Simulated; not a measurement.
# The cost of calculations on Ge14SbH24

Ge14SbH24 has 39 atoms, and is taken here with a charge of +1 and with spin multiplicity 1. A run at the MP2/def2-SVP level (594 basis functions) took 8.5 s, on one NVIDIA H100 GPU and 4 threads of an AMD EPYC 7R13 (Zen 3), building on an earlier run.

Neighbour distances: Ge–Sb 2.65 to 2.66 Å, Ge–Ge 2.44 to 2.46 Å, Ge–H 1.55 to 1.56 Å. Single points, computed with an electronic-structure code. Settings: no search from other starts; core potential; started from an earlier run. Each run used one NVIDIA H100 GPU and 4 threads of an AMD EPYC 7R13 (Zen 3).
- PBE-D4 (def2-TZVP, 866 functions; density fitting; also forces): 6.5 s; energy −29328.42056 hartree, HOMO–LUMO gap 3.53 eV
- r²SCAN-D4 (def2-TZVP, 866 functions; density fitting): 6.0 s; energy −29332.80145 hartree, HOMO–LUMO gap 3.90 eV
- PBE0-D4 (def2-TZVP, 866 functions; density fitting): 7.0 s; energy −29329.21424 hartree, HOMO–LUMO gap 5.15 eV
- r²SCANh-D4 (def2-TZVP, 866 functions; density fitting): 7.5 s; energy −29332.68468 hartree, HOMO–LUMO gap 4.47 eV
- MP2 (def2-SVP, 594 functions; 130 frozen orbitals): 8.5 s; energy −29308.05894 hartree, correlation energy −3.35900 hartree

No ratio to PBE-D4/def2-TZVP is drawn for the higher levels, since the runs differ in settings.

The MP2/def2-SVP run was launched with `dft run in.yaml --threads 4 --pin off --events-out ev --progress --plain --max-ram 66560MiB --backend cuda --devices 0, --max-vram 37GiB`.

Times are wall-clock times, each measured once on a host shared with other jobs, which makes it rough. Other jobs may have used the GPU too. The program was a development build of December 2026, and later builds may differ in speed. The results hold for the settings shown, and need not be converged.
